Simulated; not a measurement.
# How long does HSE06 take for W18S35?

The system is a supercell of composition W18S35 with a charge of +2 per cell. A run at the HSE06 level (53 atoms, 1×1×1 shifted k mesh) took 15 s, on one NVIDIA H100 GPU and 2 threads of an AMD EPYC 7R13 (Zen 3). Every run below took under a minute.

Cell: 53 atoms, edges of 9.381, 9.381 and 12.165 Å, angles of 90°, 90° and 120°, 17.49 Å³ per atom. Single points with forces, computed with an electronic-structure code. Settings: a 1×1×1 shifted k mesh; no spin polarisation. Hardware for each run: one NVIDIA H100 GPU and 2 threads of an AMD EPYC 7R13 (Zen 3).
- LDA (plane waves to 420 eV with PAW (an earlier set)): 3.7 s; gap 0.18 eV, largest force 0.491 eV/Å
- PBEsol (plane waves to 420 eV with PAW (an earlier set)): 2.4 s; gap 0.19 eV, largest force 0.269 eV/Å
- r²SCAN (plane waves to 500 eV with PAW (an earlier set)): 2.7 s; gap 0.22 eV, largest force 0.310 eV/Å
- HSE06 (plane waves to 420 eV with PAW (an earlier set)): 15 s; largest force 0.540 eV/Å

No ratio to LDA is drawn for r²SCAN or HSE06, because of different settings or a GPU on a shared host. At one k point in this cell, the results of HSE06 may be off.

Times are wall-clock times, each measured once on a shared host, where other jobs can slow it. Other jobs may have used the GPU too. The times of the program are those of a development build of December 2026. Gaps lie between the cell's highest filled and lowest empty level on the k mesh. The 1×1×1 mesh is coarse, and a denser one would cost more. The results hold for the settings shown, and need not be converged.
